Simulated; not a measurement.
# How long does CCSDT(Q) take for GaAs?

GaAs has 2 atoms, and is taken here with a charge of −1 and with spin multiplicity 2. A run at the CCSDT(Q)/aug-cc-pVDZ level (72 basis functions) needed 4.1 min, on 1 thread of an Arm Neoverse V1. Every run below took under five minutes.

Neighbour distances: Ga–As 2.22 Å. Single points, computed with an electronic-structure code.

| Method | Basis | Energy (hartree) | Correlation energy (hartree) | Wall time | Hardware | Notes |
| --- | --- | --- | --- | --- | --- | --- |
| PBE | aug-cc-pVTZ (118 functions) | −4160.21518 | – | 4.3 s | 1 × NVIDIA H100 + 2 threads, AMD EPYC 7R13 (Zen 3) | unrestricted |
| r²SCAN | aug-cc-pVTZ (118 functions) | −4160.81770 | – | 4.0 s | 1 × NVIDIA H100 + 2 threads, AMD EPYC 7R13 (Zen 3) | unrestricted; also forces |
| HF | aug-cc-pVTZ (118 functions) | −4157.55098 | – | 37 s | 1 thread, AMD EPYC 7R13 (Zen 3) | unrestricted |
| B3LYP | aug-cc-pVTZ (118 functions) | −4160.93294 | – | 5.5 s | 1 × NVIDIA H100 + 2 threads, AMD EPYC 7R13 (Zen 3) | unrestricted |
| ωB97M-V | aug-cc-pVTZ (118 functions) | −4160.60604 | – | 7.0 s | 1 × NVIDIA H100 + 2 threads, AMD EPYC 7R13 (Zen 3) | unrestricted; also forces |
| ωB97X-V | aug-cc-pVTZ (118 functions) | −4160.43536 | – | 7.0 s | 1 × NVIDIA H100 + 2 threads, AMD EPYC 7R13 (Zen 3) | unrestricted |
| B2PLYP | aug-cc-pVTZ (118 functions) | −4160.00895 | – | 3.3 s | 1 × NVIDIA H100 + 2 threads, AMD EPYC 7R13 (Zen 3) | 28 frozen orbitals; unrestricted |
| RPA@PBE | aug-cc-pVTZ (118 functions) | −4157.85443 | −0.35222 | 6.0 s | 1 × NVIDIA H100 + 2 threads, AMD EPYC 7R13 (Zen 3) | 28 frozen orbitals; unrestricted |
| SC-NEVPT2(5,6) | 6-31G (58 functions) | −4156.87648 | – | 20 s | 1 thread, Arm Neoverse V2 | frozen core; restricted open-shell; also forces |
| CCSD(T) | 6-31G (58 functions) | −4156.89193 | −0.11664 | 13 s | 1 thread, Arm Neoverse V2 | 28 frozen orbitals; restricted open-shell |

No ratio to PBE/aug-cc-pVTZ is drawn for the higher levels, because of different hardware or settings or searches for a lower state. The highest filled level lies above zero in at least one run, where the extra charge is then held only by the finite basis. The T1 diagnostic reaches 0.045, so coupled cluster is less dependable here than usual. A busy host probably lengthened the run of B3LYP/aug-cc-pVTZ.

Another geometry was used too. Neighbour distances: Ga–As 2.46 Å. Single points, run with an electronic-structure code. Settings: aug-cc-pVDZ (72 functions); unrestricted. Each one ran with 1 thread of an Arm Neoverse V1.

| Method | Energy (hartree) | Correlation energy (hartree) | Wall time | Notes |
| --- | --- | --- | --- | --- |
| PBE | −4160.07626 | – | 21 s |  |
| CCSDT(Q) | −4157.59742 | −0.18200 | 4.1 min | 28 frozen orbitals |

No cost ratio is given, because of searches for a lower state. The highest filled level lies above zero in at least one run, where the extra charge is then held only by the finite basis.

The CCSDT(Q)/aug-cc-pVDZ run was launched with `dft run in.yaml --threads 1 --pin off --events-out ev --progress --plain --max-ram 2393MiB`.

Times are wall-clock times, each measured once on a shared host, where other jobs can slow it. Other jobs may have used the GPU too. The times of the program are those of a development build of December 2026. Unless noted, its times include a search for a lower state from other starts. Results belong to these settings; their convergence is not shown here.
